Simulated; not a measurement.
# The cost of calculations on Li2Cl2

Li2Cl2 has 4 atoms, and is taken here as neutral and with spin multiplicity 5, which need not be its ground state. A run at the CCSD(T)/def2-TZVPP level (122 basis functions) needed 14 s, on 4 threads of an Arm Neoverse V1, building on an earlier run. Every run below took under a minute.

No bond of normal length joins Li, Li, Cl and Cl, which come within 3.65 Å. Single points, run with an electronic-structure code. Settings: unrestricted; no search from other starts. Hardware for each run: 4 threads of an Arm Neoverse V1.

| Method | Basis | Energy (hartree) | Correlation energy (hartree) | Wall time | Notes |
| --- | --- | --- | --- | --- | --- |
| PBE-D4 | def2-TZVP (102 functions) | −934.85260 | – | 2.4 s | started from an earlier run |
| B97M-V | def2-TZVP (102 functions) | −935.06868 | – | 15 s | started from an earlier run |
| r²SCAN-D4 | def2-TZVP (102 functions) | −935.20044 | – | 6.5 s | started from an earlier run |
| HF | 6-31G (44 functions) | −933.74247 | – | 0.45 s |  |
| B3LYP-D4 | def2-TZVP (102 functions) | −935.33154 | – | 2.9 s | started from an earlier run |
| BHLYP-D4 | def2-TZVP (102 functions) | −935.28969 | – | 3.2 s | started from an earlier run |
| LC-ωPBE | def2-TZVP (102 functions) | −934.99395 | – | 3.8 s | started from an earlier run |
| PBE-QIDH | def2-TZVP (102 functions) | −934.76706 | – | 6.0 s | 10 frozen orbitals; started from an earlier run |
| MP2 | def2-TZVP (102 functions) | −934.18826 | −0.37598 | 2.5 s | 10 frozen orbitals; started from an earlier run |
| RPA@PBE | def2-TZVP (102 functions) | −934.53095 | −0.74487 | 2.6 s | 10 frozen orbitals; started from an earlier run |
| CCSD(T) | def2-TZVPP (122 functions) | −934.26562 | −0.45275 | 14 s | 10 frozen orbitals; started from an earlier run |

No ratio to PBE-D4/def2-TZVP is drawn for the higher levels, because of different settings or a start from an earlier run.

The CCSD(T)/def2-TZVPP run was launched with `dft run in.yaml --threads 4 --pin off --events-out ev --progress --plain --max-ram 3916MiB`.

Each time is the wall time of a single run on a shared host, where other jobs can slow it. The times of the program are those of a development build of December 2026. The results hold for the settings shown, and need not be converged.
